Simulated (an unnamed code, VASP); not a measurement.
# Rb2PtH6 at 2 levels of theory: results, times and hardware

The system is a crystal of composition Rb2PtH6. A relaxation of cell and atoms at the r²SCAN+rVV10 level (9 atoms, 6×6×6 k mesh) finished in 4.3 min in the unnamed code, on 4 threads of an Arm Neoverse V1.

Starting cell: 9 atoms, space group Amm2, edges of 3.418, 9.547 and 9.547 Å, angles of 24°, 90° and 90°, 14.08 Å³ per atom. Relaxation of cell and atoms, computed with the unnamed code. Further output: fields on a grid. Settings: plane waves to 500 eV with PAW; a 6×6×6 k mesh; no spin polarisation. r²SCAN+rVV10 took 4.3 min on 4 threads of an Arm Neoverse V1. Result: relaxed volume 14.88 Å³/atom, gap 1.56 eV.

Another cell: 9 atoms, space group Amm2, edges of 3.412, 9.544 and 9.544 Å, angles of 24°, 90° and 90°, 14.07 Å³ per atom. Single point with forces, stress and fields on a grid, computed with VASP 6.6.1. Settings: plane waves to 500 eV with PAW (H, Pt, Rb_sv); a 6×6×6 k mesh; no spin polarisation; PBEsol. Result: no gap, pressure 0.0 GPa, largest force 0.039 eV/Å.

The r²SCAN+rVV10 run was launched with `dft run input.yaml --threads 4 --pin off --max-ram 4608MiB --backend cpu --events-out ev --progress --plain --runs-dir out`.

Times are wall-clock times, each measured once on a host shared with other jobs, which makes it rough. The unnamed code was a development build of December 2026, and later builds may differ in speed. Gaps are read on the k mesh, which can miss the band edges. The results hold for the settings shown, and need not be converged.
